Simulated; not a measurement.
# How long does CCSD(T) take for CH4AlF?

CH4AlF (SMILES F[CH2][AlH2]) has 7 atoms, and is taken here as neutral and with spin multiplicity 1. A run at the CCSD(T)/def2-TZVPP level (160 basis functions) took 15 s, on 2 threads of an Arm Neoverse V1. Every run below took under a minute.

Neighbour distances: Al–C 1.98 Å, C–F 1.40 Å, Al–H 1.58 to 1.59 Å, C–H 1.10 Å. Single points, run with an electronic-structure code. Hardware for each run: 2 threads of an Arm Neoverse V1.

| Method | Basis | Energy (hartree) | Correlation energy (hartree) | HOMO–LUMO gap (eV) | Dipole (D) | Wall time | Notes |
| --- | --- | --- | --- | --- | --- | --- | --- |
| LDA | def2-TZVPP (160 functions) | −380.72374 | – | 3.92 | – | 0.80 s |  |
| revPBE-D4 | def2-TZVPP (160 functions) | −382.72293 | – | 4.09 | – | 1.2 s |  |
| B97M-V | def2-TZVPP (160 functions) | −382.72242 | – | 4.56 | – | 6.0 s |  |
| r²SCAN-D4 | def2-TZVPP (160 functions) | −382.71505 | – | 4.68 | 1.47 | 3.1 s | also forces |
| CAM-B3LYP-D4 | def2-TZVPP (160 functions) | −382.77601 | – | 8.56 | – | 1.9 s |  |
| HSE06-D4 | def2-TZVPP (160 functions) | −382.53824 | – | 5.47 | – | 1.8 s |  |
| PBE0-D4 | def2-TZVPP (160 functions) | −382.55124 | – | 6.24 | – | 1.6 s |  |
| PBE-QIDH | def2-TZVPP (160 functions) | −382.44180 | – | – | – | 2.6 s | 7 frozen orbitals |
| MP2 | def2-QZVPP (304 functions) | −382.14464 | −0.54645 | – | – | 8.0 s | 7 frozen orbitals |
| RPA@PBE | def2-TZVPP (160 functions) | −382.39453 | −0.84786 | – | – | 2.6 s | 7 frozen orbitals |
| CCSD(T) | def2-TZVPP (160 functions) | −382.13496 | −0.55049 | – | – | 15 s | 7 frozen orbitals |

With matching settings and hardware, PBE-QIDH/def2-TZVPP took about 2.0 times as long as revPBE-D4/def2-TZVPP, RPA@PBE/def2-TZVPP about 2.0 times and CCSD(T)/def2-TZVPP about 12 times. No ratio to revPBE-D4/def2-TZVPP is drawn for r²SCAN-D4/def2-TZVPP or MP2/def2-QZVPP, since the runs differ in settings.

The CCSD(T)/def2-TZVPP run was launched with `dft run in.yaml --threads 2 --pin off --events-out ev --progress --plain --max-ram 4352MiB`.

Each time is the wall time of a single run on a shared host, where other jobs can slow it. The program was a development build of December 2026, and later builds may differ in speed. Unless noted, its times include a search for a lower state from other starts. Results belong to these settings; their convergence is not shown here.
